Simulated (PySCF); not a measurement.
# Timings for C4H4NaO: BLYP, PBE0 and more

C4H4NaO has 10 atoms, and is taken here with a charge of +1 and with spin multiplicity 1. A run at the PBE0-D3(BJ)/def2-TZVP level (211 basis functions) took 7.6 s in PySCF, on 1 thread of an AMD EPYC 7B13 (Zen 3). Every run below took under a minute.

Neighbour distances: Na–O 2.24 Å, C–O 1.38 Å, C–C 1.35 to 1.43 Å, C–H 1.09 Å. Single points, computed with PySCF 2.14.0 (with in-house routines). Settings: def2-TZVP (211 functions); density fitting. Hardware for each run: 1 thread of an AMD EPYC 7B13 (Zen 3).
- BLYP-D3(BJ): 21 s; energy −392.16595 hartree, HOMO–LUMO gap 3.06 eV
- BHandHLYP: 7.5 s; energy −392.07995 hartree, HOMO–LUMO gap 6.22 eV
- PBE0-D3(BJ): 7.6 s; energy −391.86216 hartree, HOMO–LUMO gap 5.11 eV

On like hardware and at like settings, PBE0-D3(BJ) took about 0.37 times as long as BLYP-D3(BJ). A ratio under one can come from fewer iterations or a quieter host.

Each time is the wall time of a single run on a host shared with other jobs, which makes it rough. Results belong to these settings; their convergence is not shown here.
